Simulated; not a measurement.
C3H4Na: results and run times by method

C3H4Na has 8 atoms, and is taken here with a charge of +1 and with spin multiplicity 1. A run at the CCSD(T)/def2-TZVP level (149 basis functions) took 45 s, on 1 thread of an Arm Neoverse V1.

Neighbour distances: Na–C 2.57 to 2.78 Å, C–C 1.22 to 1.45 Å, C–H 1.08 to 1.10 Å. Single points, run with an electronic-structure code. Each run used 1 thread of an Arm Neoverse V1.

Method   Basis                       Energy (hartree)  Correlation energy (hartree)  HOMO–LUMO gap (eV)  Wall time  Notes
PBE0     def2-TZVPD (182 functions)  −278.55790        –                             6.95                9.0 s      also forces
CCSD(T)  def2-TZVP (149 functions)   −278.29064        −0.68612                      –                   45 s       4 frozen orbitals

No cost ratio is given, since the runs differ in settings.

The CCSD(T)/def2-TZVP run was launched with:
    dft run input.yaml --threads 1 --pin off --max-ram 2610MiB --events-out events.jsonl --progress --plain --runs-dir runs

Times are wall-clock times, each measured once on a host shared with other jobs, which makes it rough. The times of the program are those of a development build of December 2026. Unless noted, its times include a search for a lower state from other starts. The results hold for the settings shown, and need not be converged.
